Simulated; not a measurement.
# How long does HSE06 take for HfCu31O16?

The system is a supercell of composition HfCu31O16. A run at the HSE06 level (48 atoms, 1×1×1 shifted k mesh) finished in 47 s, on one NVIDIA GB200 GPU and 8 threads of an Arm Neoverse V2.

Cell: 48 atoms, edges of 8.445 Å, angles of 90°, 12.55 Å³ per atom. Single points with forces, populations and analysis of states, run with an electronic-structure code. Settings: a 1×1×1 shifted k mesh; spin-polarised; symmetry off. Each one ran with one NVIDIA GB200 GPU and 8 threads of an Arm Neoverse V2.

| Method | Basis | Gap (eV) | Largest force (eV/Å) | Net moment (μB) | Wall time |
| --- | --- | --- | --- | --- | --- |
| r²SCAN | PAW, 500 eV | 0.54 | 0.066 | 1.00 | 15 s |
| HSE06 | PAW, 420 eV | 1.08 | 0.389 | 1.00 | 47 s |

No cost ratio is given, since the runs differ in settings. At one k point in this cell, the results of HSE06 may be off.

The HSE06 run was launched with `dft run in.yaml --threads 8 --pin off --max-ram 118750MiB --runs-dir r --events-out ev --progress --plain --backend cuda --devices 0, --max-vram 170GiB`.

Times are wall-clock times, each measured once on a host shared with other jobs, which makes it rough. Other jobs may have used the GPU too. The times of the program are those of a development build of December 2026. With spin, its times can include a search for a lower state. Gaps lie between the cell's highest filled and lowest empty level on the k mesh. The 1×1×1 mesh is coarse, and a denser one would cost more. Results belong to these settings; their convergence is not shown here.
